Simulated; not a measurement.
# The cost of calculations on BGe2SiH9

BGe2SiH9 (SMILES [BH2][GeH]([SiH3])[GeH3]) has 13 atoms, and is taken here as neutral and with spin multiplicity 1. A run at the CCSD(T)/def2-SVP level (141 basis functions) needed 91 s, on 2 threads of an AMD EPYC (Zen 3). Every run below took under five minutes.

Neighbour distances include: Ge–Ge 2.46 Å, Ge–Si 2.40 Å, B–Ge 2.04 Å, Ge–H 1.55 to 1.56 Å. Single points, computed with an electronic-structure code. Hardware for each run: 2 threads of an AMD EPYC (Zen 3).
- MP2 (def2-TZVPP, 295 functions; 24 frozen orbitals): 39 s; energy −4470.33858 hartree, correlation energy −0.75739 hartree
- CCSD(T) (def2-SVP, 141 functions; 24 frozen orbitals): 91 s; energy −4469.65488 hartree, correlation energy −0.73289 hartree

No ratio is drawn from the two times, since the runs differ in settings.

Another geometry was used too. Neighbour distances include: Ge–Ge 2.41 Å, Ge–Si 2.36 Å, B–Ge 1.99 Å, Ge–H 1.51 to 1.53 Å. Single point, computed with an electronic-structure code. Settings: def2-SVP (141 functions); no search from other starts. r²SCAN-D4 took 5.4 s on 2 threads of an AMD EPYC (Zen 3). Result: energy −4473.02615 hartree, HOMO–LUMO gap 4.10 eV.

The CCSD(T)/def2-SVP run was launched with `dft run input.yaml --threads 2 --pin off --max-ram 5220MiB --events-out events.jsonl --progress --plain --runs-dir runs`.

Each time is the wall time of a single run on a host shared with other jobs, which makes it rough. The times of the program are those of a development build of December 2026. Unless noted, its times include a search for a lower state from other starts. The results hold for the settings shown, and need not be converged.
